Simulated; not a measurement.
# What wPBEh and LC-ωPBE cost for CH4NOSb

CH4NOSb (SMILES C=[N][SbH][OH]) has 8 atoms, and is taken here as neutral and with spin multiplicity 3, which need not be its ground state. A run at the LC-ωPBE/def2-TZVP level (167 basis functions) took 15 s, on 2 threads of an Arm Neoverse V2. Every run below took under five minutes.

Neighbour distances include: Sb–O 1.98 Å, Sb–N 2.05 Å, C–N 1.26 Å, Sb–H 1.71 Å. Single points with forces, run with an electronic-structure code. Settings: unrestricted. Each one ran with 2 threads of an Arm Neoverse V2.

| Method | Basis | Energy (hartree) | Dipole (D) | Wall time | Notes |
| --- | --- | --- | --- | --- | --- |
| wPBEh | x2c-TZVPPall (209 functions) | −6650.65869 | 2.56 | 80 s |  |
| LC-ωPBE | def2-TZVP (167 functions) | −410.57659 | 2.72 | 15 s | core potential |

No ratio is drawn from the two times, since the runs differ in settings.

The LC-ωPBE/def2-TZVP run was launched with `dft run in.yaml --threads 2 --pin off --events-out ev --progress --plain --max-ram 4352MiB`.

Each time is the wall time of a single run on a shared host, where other jobs can slow it. The program was a development build of December 2026, and later builds may differ in speed. Unless noted, its times include a search for a lower state from other starts. Results belong to these settings; their convergence is not shown here.
